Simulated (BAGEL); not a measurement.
# CH6NSi2: results and run times by method

CH6NSi2 has 10 atoms, and is taken here with a charge of −1 and with spin multiplicity 1. A run at the B3LYP/def2-SVP level (94 basis functions) finished in 9.9 s in BAGEL, on 1 thread of an Arm Neoverse V1.

Neighbour distances include: Si–Si 2.51 Å, Si–N 1.71 Å, Si–C 1.91 Å, Si–H 1.49 Å. Single points, run with BAGEL 1.2.2. Settings: def2-SVP (94 functions); density fitting with qzvpp-jkfit. Each run used 1 thread of an Arm Neoverse V1.

| Method | Energy (hartree) | HOMO–LUMO gap (eV) | Wall time |
| --- | --- | --- | --- |
| HF | −673.42081 | 12.15 | 1.8 s |
| B3LYP | −675.26276 | 5.67 | 9.9 s |
| PBE0 | −674.86591 | 6.11 | 9.0 s |

No ratio to HF is drawn for B3LYP or PBE0, because of a very short run.

The B3LYP run was launched with `BAGEL_NUM_THREADS=1 BAGEL job.json > job.out`.

Times are wall-clock times, each measured once on a host shared with other jobs, which makes it rough. Results belong to these settings; their convergence is not shown here.
